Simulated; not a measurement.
# Si2NH3IF: results and run times by method

Si2NH3IF (SMILES F[SiH](I)N=[SiH2]) has 8 atoms, and is taken here as neutral and with spin multiplicity 1. A run at the r²SCAN-D4/def2-SVP level (105 basis functions) needed 2.2 s, on 2 threads of an Arm Neoverse V1. Every run below took under ten seconds.

Neighbour distances: Si–I 2.47 Å, Si–F 1.61 Å, Si–N 1.62 to 1.69 Å, Si–H 1.44 to 1.46 Å. Single points, run with an electronic-structure code. Each run used 2 threads of an Arm Neoverse V1.

| Method | Basis | Energy (hartree) | Wall time | Notes |
| --- | --- | --- | --- | --- |
| r²SCAN-D4 | def2-SVP (105 functions) | −1032.86899 | 2.2 s | no search from other starts; core potential |
| HF | STO-3G (58 functions) | −7575.43285 | 0.54 s |  |

No cost ratio is given, since the runs differ in settings.

The r²SCAN-D4/def2-SVP run was launched with `dft run input.yaml --threads 2 --pin off --max-ram 4350MiB --events-out events.jsonl --progress --plain --runs-dir runs`.

Each time is the wall time of a single run on a shared host, where other jobs can slow it. The program was a development build of December 2026, and later builds may differ in speed. Unless noted, its times include a search for a lower state from other starts. Results belong to these settings; their convergence is not shown here.
